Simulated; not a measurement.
# C2H2F6HfO at 11 levels of theory: results, times and hardware

C2H2F6HfO (SMILES FC(F)(F)C[O][Hf]([F])([F])[F]) has 12 atoms, and is taken here as neutral and with spin multiplicity 1. A run at the CCSD(T)/def2-TZVPP level (363 basis functions) finished in 24 s, on one NVIDIA H100 GPU and 2 threads of an AMD EPYC 7R13 (Zen 3).

Neighbour distances include: Hf–F 1.90 Å, Hf–O 1.91 Å, C–F 1.34 Å, C–O 1.38 Å. Single points, run with an electronic-structure code. Settings: core potential. Each run used one NVIDIA H100 GPU and 2 threads of an AMD EPYC 7R13 (Zen 3).

| Method | Basis | Energy (hartree) | Correlation energy (hartree) | HOMO–LUMO gap (eV) | Dipole (D) | Wall time | Notes |
| --- | --- | --- | --- | --- | --- | --- | --- |
| LDA | def2-TZVPP (363 functions) | −795.27952 | – | 6.59 | – | 2.6 s |  |
| BLYP-D4 | def2-TZVPP (363 functions) | −800.32536 | – | 6.55 | – | 3.1 s |  |
| B97M-V | def2-TZVPP (363 functions) | −800.17397 | – | 7.18 | – | 6.0 s |  |
| r²SCAN-D4 | def2-TZVPP (363 functions) | −800.11338 | – | 7.54 | 2.31 | 4.5 s | also forces |
| HSE06-D4 | def2-TZVPP (363 functions) | −799.62558 | – | 8.26 | – | 5.0 s |  |
| PBE0-D4 | def2-TZVPP (363 functions) | −799.65828 | – | 9.02 | – | 3.8 s |  |
| ωB97X-V | def2-TZVPP (363 functions) | −800.13542 | – | 13.16 | – | 3.4 s |  |
| PBE-QIDH | def2-TZVPP (363 functions) | −799.48117 | – | – | – | 3.9 s | 9 frozen orbitals |
| MP2 | def2-QZVPP (654 functions) | −799.19670 | −2.59759 | – | – | 5.5 s | 9 frozen orbitals |
| RPA@PBE | def2-TZVPP (363 functions) | −799.93456 | −3.52166 | – | – | 5.5 s | 9 frozen orbitals |
| CCSD(T) | def2-TZVPP (363 functions) | −799.00812 | −2.44342 | – | – | 24 s | 9 frozen orbitals |

No ratio to LDA/def2-TZVPP is drawn for the higher levels, because of different settings or a GPU on a shared host.

The CCSD(T)/def2-TZVPP run was launched with `dft run in.yaml --threads 2 --pin off --events-out ev --progress --plain --max-ram 22528MiB --backend cuda --devices 0, --max-vram 18GiB`.

Times are wall-clock times, each measured once on a host shared with other jobs, which makes it rough. Other jobs may have used the GPU too. The times of the program are those of a development build of December 2026. Unless noted, its times include a search for a lower state from other starts. Results belong to these settings; their convergence is not shown here.
